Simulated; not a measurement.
# The cost of calculations on Ga3As4Se

The system is a crystal of composition Ga3As4Se. A run at the r²SCAN level (8 atoms, 6×6×6 k mesh) took 2.5 min, on 1 thread of an Intel Xeon at 2.5 GHz (Skylake/Cascade Lake).

Cell: 8 atoms, space group R3m, edges of 5.941 Å, angles of 83.3°, 25.72 Å³ per atom. Single points with forces and stress, run with an electronic-structure code. Settings: a 6×6×6 k mesh; no spin polarisation. Each run used 1 thread of an Intel Xeon at 2.5 GHz (Skylake/Cascade Lake).

| Method | Basis | Gap (eV) | Pressure (GPa) | Largest force (eV/Å) | Wall time | Notes |
| --- | --- | --- | --- | --- | --- | --- |
| PBE | PAW, 420 eV | none | 0.0 | 0.006 | 8.1 min | also bands on a path, DOS, Bader charges and populations |
| r²SCAN | PAW, 500 eV | none | −2.2 | 0.311 | 2.5 min |  |

No ratio is drawn from the two times, since the runs differ in settings.

The r²SCAN run was launched with `dft run input.yaml --threads 1 --pin off --max-ram 2560MiB --backend cpu --events-out ev --progress --plain --runs-dir out`.

Times are wall-clock times, each measured once on a shared host, where other jobs can slow it. The times of the program are those of a development build of December 2026. The results hold for the settings shown, and need not be converged.
